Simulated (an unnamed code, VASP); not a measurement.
# SrBeI4: PBEsol and r²SCAN

The system is a crystal of composition SrBeI4. A relaxation of cell and atoms at the r²SCAN+rVV10 level (6 atoms, 4×4×4 k mesh) took 1.7 min in the unnamed code, on 2 threads of an Arm Neoverse V1.

Starting cell: 6 atoms, space group I-4, edges of 6.822 Å, angles of 112.7°, 112.7° and 103.1°, 40.36 Å³ per atom. Relaxation of cell and atoms, computed with the unnamed code. Settings: plane waves to 500 eV with PAW; a 4×4×4 k mesh; no spin polarisation. r²SCAN+rVV10 took 1.7 min on 2 threads of an Arm Neoverse V1. Result: relaxed volume 40.87 Å³/atom, gap 3.93 eV.

Another cell: 6 atoms, space group I-4, edges of 6.821 Å, angles of 112.3°, 112.3° and 103.9°, 40.43 Å³ per atom. Single point with forces and stress, run with VASP 6.6.1. Settings: plane waves to 600 eV with PAW (Be, I, Sr_sv); a 4×4×4 k mesh; no spin polarisation; PBEsol. Result: gap 3.33 eV, pressure 0.1 GPa, largest force 0.016 eV/Å.

The r²SCAN+rVV10 run was launched with `dft run input.yaml --threads 2 --pin off --max-ram 2211MiB --backend cpu --events-out ev --progress --plain --runs-dir out`.

Each time is the wall time of a single run on a shared host, where other jobs can slow it. The unnamed code was a development build of December 2026, and later builds may differ in speed. Gaps are read on the k mesh, which can miss the band edges. The results hold for the settings shown, and need not be converged.
